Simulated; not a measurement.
Timings for AgSiH3O2: HF and r²SCAN

AgSiH3O2 has 7 atoms, and is taken here as neutral and with spin multiplicity 1. A run at the r²SCAN-D4/def2-SVP level (92 basis functions) finished in 2.0 s, on 2 threads of an Arm Neoverse V1. Every run below took under ten seconds.

Neighbour distances include: Ag–Si 2.51 Å, Ag–O 2.40 Å, Si–O 1.51 to 1.66 Å, Ag–H 1.46 to 1.59 Å. Single points, run with an electronic-structure code. Hardware for each run: 2 threads of an Arm Neoverse V1.

Method     Basis                    Energy (hartree)  Wall time  Notes
r²SCAN-D4  def2-SVP (92 functions)  −588.40500        2.0 s      no search from other starts; core potential
HF         STO-3G (49 functions)    −5581.52928       0.42 s

No cost ratio is given, since the runs differ in settings.

The r²SCAN-D4/def2-SVP run was launched with:
    dft run input.yaml --threads 2 --pin off --max-ram 4350MiB --events-out events.jsonl --progress --plain --runs-dir runs

Each time is the wall time of a single run on a shared host, where other jobs can slow it. The times of the program are those of a development build of December 2026. Unless noted, its times include a search for a lower state from other starts. Results belong to these settings; their convergence is not shown here.
